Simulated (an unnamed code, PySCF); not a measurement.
# What ωB97X cost for C4H9

C4H9 has 13 atoms, and is taken here with a charge of +1 and with spin multiplicity 1. A run at the ωB97X-D3(BJ)/ma-def2-TZVP level (194 basis functions) finished in 7.8 s in PySCF, on 1 thread of an Arm Neoverse V1.

Neighbour distances: C–C 1.49 to 1.54 Å, C–H 1.09 to 1.11 Å. Single point, run with PySCF 2.14.0 (with in-house routines). Settings: ma-def2-TZVP (194 functions); density fitting. ωB97X-D3(BJ) took 7.8 s on 1 thread of an Arm Neoverse V1. Result: energy −157.62793 hartree, HOMO–LUMO gap 8.67 eV.

Another geometry was used too. Neighbour distances: C–C 1.48 to 1.52 Å, C–H 1.08 to 1.10 Å. Single point with forces, run with the unnamed code. Settings: def2-TZVPD (229 functions); PBE-D4. Result: energy −157.30969 hartree.

Each time is the wall time of a single run on a shared host, where other jobs can slow it. The unnamed code was a development build of December 2026. The results hold for the settings shown, and need not be converged.
